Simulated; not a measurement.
# Timings for CH2Si2: HF and r²SCAN

CH2Si2 (SMILES C#[Si][SiH]) has 5 atoms, and is taken here as neutral and with spin multiplicity 1. A run at the r²SCAN-D4/def2-SVP level (60 basis functions) took 1.6 s, on 1 thread of an Arm Neoverse V1. Every run below took under ten seconds.

Neighbour distances: Si–Si 2.23 Å, Si–C 1.70 Å, Si–H 1.53 Å, C–H 1.08 Å. Single points, run with an electronic-structure code. Each run used 1 thread of an Arm Neoverse V1.
- r²SCAN-D4 (def2-SVP, 60 functions; no search from other starts): 1.6 s; energy −617.80602 hartree
- HF (STO-3G, 25 functions): 0.14 s; energy −609.47560 hartree

No ratio is drawn from the two times, since the runs differ in settings.

The r²SCAN-D4/def2-SVP run was launched with `dft run input.yaml --threads 1 --pin off --max-ram 2610MiB --events-out events.jsonl --progress --plain --runs-dir runs`.

Times are wall-clock times, each measured once on a shared host, where other jobs can slow it. The times of the program are those of a development build of December 2026. Unless noted, its times include a search for a lower state from other starts. Results belong to these settings; their convergence is not shown here.
